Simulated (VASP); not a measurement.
# The cost of calculations on CuTl3

The system is a crystal of composition CuTl3. A run at the HSE06 level (4 atoms, 3×3×3 k mesh) finished in 23 min in VASP, with 1 MPI rank on an Intel Xeon.

Cell: 4 atoms, space group Pm-3m, edges of 4.717 Å, angles of 90°, 26.24 Å³ per atom. Single points, computed with VASP 6.6.1. Settings: no spin polarisation.

| Method | Basis | k mesh | Gap (eV) | Pressure (GPa) | Wall time | Hardware |
| --- | --- | --- | --- | --- | --- | --- |
| PBE | PAW (Cu, Tl_d), 600 eV | 3×3×3 | none | 1.0 | 15 s | 1 MPI rank, AMD EPYC (Zen 5) |
| r²SCAN | PAW (Cu, Tl_d), 660 eV | 5×5×5 | none | −1.6 | 2.6 min | 1 MPI rank, Intel Xeon Platinum 8481C (Sapphire Rapids) |
| HSE06 | PAW (Cu, Tl_d), 520 eV | 3×3×3 | none | −1.4 | 23 min | 1 MPI rank, Intel Xeon |

No ratio to PBE is drawn for r²SCAN or HSE06, since the runs differ in hardware and settings. The times of r²SCAN and HSE06 include a first step with PBE, which took 39 s and 16 s.

Each step of the HSE06 run was launched with `mpirun -np 1 vasp_std > vasp.out`.

Each time is the wall time of a single run on a host shared with other jobs, which makes it rough. The results hold for the settings shown, and need not be converged.
